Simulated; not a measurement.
# CH4NS at 6 levels of theory: results, times and hardware

CH4NS has 7 atoms, and is taken here with a charge of +1 and with spin multiplicity 1. A run at the CCSD(T)/def2-TZVPP level (160 basis functions) finished in 23 s, on 2 threads of an Arm Neoverse V1. Every run below took under a minute.

Neighbour distances include: N–S 1.63 Å, C–S 1.57 Å, S–H 1.34 Å, N–H 1.02 Å. Single points, computed with an electronic-structure code. Settings: def2-TZVPP (160 functions). Hardware for each run: 2 threads of an Arm Neoverse V1.
- PBE-D4: 1.5 s; energy −492.78773 hartree
- r²SCAN-D4: 3.1 s; energy −492.98774 hartree
- B3LYP-D4: 2.0 s; energy −493.09141 hartree
- PBE0-D4: 2.0 s; energy −492.81740 hartree, HOMO–LUMO gap 5.02 eV
- ωB97M-V: 6.0 s; energy −492.99756 hartree
- CCSD(T) (7 frozen orbitals): 23 s; energy −492.39695 hartree, correlation energy −0.59963 hartree

On like hardware and at like settings, r²SCAN-D4 took about 2.1 times as long as PBE-D4, ωB97M-V about 4.0 times and CCSD(T) about 15 times.

The CCSD(T) run was launched with `dft run in.yaml --threads 2 --pin off --events-out ev --progress --plain --max-ram 4352MiB`.

Each time is the wall time of a single run on a shared host, where other jobs can slow it. The times of the program are those of a development build of December 2026. Unless noted, its times include a search for a lower state from other starts. The results hold for the settings shown, and need not be converged.
